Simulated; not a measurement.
How long does CCSD(T) take for LiAlSi2H3?

LiAlSi2H3 has 7 atoms, and is taken here with a charge of −1 and with spin multiplicity 1. A run at the CCSD(T)/def2-SVPD level (108 basis functions) needed 7.2 s, on 2 threads of an Arm Neoverse V1. Every run below took under ten seconds.

Neighbour distances include: Si–Si 2.13 Å, Al–Si 2.50 Å, Li–Si 2.49 to 2.69 Å, Li–Al 2.75 Å. Single points, computed with an electronic-structure code. Each run used 2 threads of an Arm Neoverse V1.

Method   Basis                        Energy (hartree)  Correlation energy (hartree)  HOMO–LUMO gap (eV)  Wall time  Notes
PBE0     def2-TZVPD (173 functions)   −830.40662        –                             2.80                5.1 s      also forces
MP2      def2-TZVPPD (217 functions)  −829.37486        −0.39187                      –                   6.6 s      15 frozen orbitals
CCSD(T)  def2-SVPD (108 functions)    −829.06920        −0.37007                      –                   7.2 s      15 frozen orbitals

No ratio to PBE0/def2-TZVPD is drawn for MP2/def2-TZVPPD or CCSD(T)/def2-SVPD, since the runs differ in settings.

The CCSD(T)/def2-SVPD run was launched with:
    dft run input.yaml --threads 2 --pin off --max-ram 4350MiB --events-out events.jsonl --progress --plain --runs-dir runs

Times are wall-clock times, each measured once on a host shared with other jobs, which makes it rough. The times of the program are those of a development build of December 2026. Unless noted, its times include a search for a lower state from other starts. Results belong to these settings; their convergence is not shown here.
